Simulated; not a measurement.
# How long does HSE06 take for In3GaN4?

The system is a periodic cell of composition In3GaN4. A run at the HSE06 level (64 atoms, 1×1×1 shifted k mesh) took 31 s, on one NVIDIA GB300 GPU and 8 threads of an Arm Neoverse V2. Every run below took under a minute.

Cell: 64 atoms, space group P1, edges of 9.722 Å, angles of 90°, 14.36 Å³ per atom. Single point with forces, populations and analysis of states, computed with an electronic-structure code. Settings: plane waves to 420 eV with PAW; a 1×1×1 shifted k mesh; no spin polarisation; symmetry off. HSE06 took 31 s on one NVIDIA GB300 GPU and 8 threads of an Arm Neoverse V2. Result: gap 2.44 eV, largest force 0.133 eV/Å.

Starting cell: 64 atoms, space group P1, edges of 9.729 Å, angles of 90°, 14.39 Å³ per atom. Relaxation of the atoms and part of the cell, run with an electronic-structure code. Further output: populations. Settings: plane waves to 420 eV with PAW; a 1×1×1 shifted k mesh; no spin polarisation; symmetry off. PBEsol took 8.0 s on one NVIDIA GB300 GPU and 8 threads of an Arm Neoverse V2. Result: relaxed volume 14.36 Å³/atom, gap 1.44 eV.

The HSE06 run was launched with `dft run in.yaml --threads 8 --pin off --max-ram 118750MiB --runs-dir r --events-out ev --progress --plain --backend cuda --devices 0,`.

Each time is the wall time of a single run on a host shared with other jobs, which makes it rough. Other jobs may have used the GPU too. The times of the program are those of a development build of December 2026. Gaps are read on the k mesh, which can miss the band edges. The results hold for the settings shown, and need not be converged.
